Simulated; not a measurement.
# C2H6InLiO at 2 levels of theory: results, times and hardware

C2H6InLiO has 11 atoms, and is taken here as neutral and with spin multiplicity 1. A run at the r²SCAN-D4/def2-SVP level (107 basis functions) took 2.2 s, on 2 threads of an Arm Neoverse V1. Every run below took under ten seconds.

Neighbour distances include: In–O 2.05 Å, Li–In 3.30 Å, C–O 1.33 Å, C–C 1.33 Å. No bond of normal length joins C2H4InLiO, H and H, which come within 0.81 Å. Single points, run with an electronic-structure code. Hardware for each run: 2 threads of an Arm Neoverse V1.
- r²SCAN-D4 (def2-SVP, 107 functions; no search from other starts; core potential): 2.2 s; energy −352.50212 hartree
- HF (STO-3G, 53 functions): 0.50 s; energy −5842.29625 hartree

No ratio is drawn from the two times, since the runs differ in settings.

The r²SCAN-D4/def2-SVP run was launched with `dft run input.yaml --threads 2 --pin off --max-ram 4350MiB --events-out events.jsonl --progress --plain --runs-dir runs`.

Times are wall-clock times, each measured once on a host shared with other jobs, which makes it rough. The times of the program are those of a development build of December 2026. Unless noted, its times include a search for a lower state from other starts. Results belong to these settings; their convergence is not shown here.
